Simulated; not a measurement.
# CBrF2 at 5 levels of theory: results, times and hardware

CBrF2 has 4 atoms, and is taken here with a charge of +1 and with spin multiplicity 1. A run at the B3LYP-D4/def2-TZVPP level (141 basis functions) needed 2.2 s, on 2 threads of an Arm Neoverse V2.

Neighbour distances: C–Br 1.72 Å, C–F 1.21 Å. No bond of normal length joins CBrF and F, which come within 1.87 Å. Single points, computed with an electronic-structure code. Settings: def2-TZVPP (141 functions). Each one ran with 2 threads of an Arm Neoverse V2.
- PBE-D4: 2.7 s; energy −2810.83854 hartree
- r²SCAN-D4: 5.5 s; energy −2811.31347 hartree
- B3LYP-D4: 2.2 s; energy −2811.44619 hartree
- PBE0-D4: 2.2 s; energy −2810.87438 hartree, HOMO–LUMO gap 2.64 eV
- ωB97M-V: 8.5 s; energy −2811.18854 hartree

With matching settings and hardware, r²SCAN-D4 took about 2.1 times as long as PBE-D4, and ωB97M-V about 3.2 times.

The B3LYP-D4 run was launched with `dft run in.yaml --threads 2 --pin off --events-out ev --progress --plain --max-ram 4352MiB`.

Times are wall-clock times, each measured once on a host shared with other jobs, which makes it rough. The program was a development build of December 2026, and later builds may differ in speed. Unless noted, its times include a search for a lower state from other starts. Results belong to these settings; their convergence is not shown here.
